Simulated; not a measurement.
# The cost of calculations on Zr2B2

Zr2B2 has 4 atoms, and is taken here with a charge of +1 and with spin multiplicity 2. A run at the PBE0-D4/def2-TZVP level (142 basis functions) finished in 8.5 s, on 4 threads of an AMD EPYC 7R43 (Zen 3), building on an earlier run. Every run below took under a minute.

Neighbour distances: Zr–Zr 2.53 Å, Zr–B 2.24 Å, B–B 1.58 Å. Single points, run with an electronic-structure code. Settings: def2-TZVP (142 functions); unrestricted; no search from other starts; core potential; started from an earlier run. Each one ran with 4 threads of an AMD EPYC 7R43 (Zen 3).
- PBE-D4: 7.0 s; energy −143.33814 hartree
- r²SCAN-D4: 14 s; energy −143.37713 hartree
- PBE0-D4: 8.5 s; energy −143.26937 hartree

No ratio to PBE-D4 is drawn for r²SCAN-D4 or PBE0-D4, because of a start from an earlier run. ⟨S²⟩ of the unrestricted determinant reaches 1.05, against 0.75 for a pure spin state.

The PBE0-D4 run was launched with `dft run in.yaml --threads 4 --pin off --events-out ev --progress --plain --max-ram 3916MiB`.

Times are wall-clock times, each measured once on a host shared with other jobs, which makes it rough. The program was a development build of December 2026, and later builds may differ in speed. The results hold for the settings shown, and need not be converged.
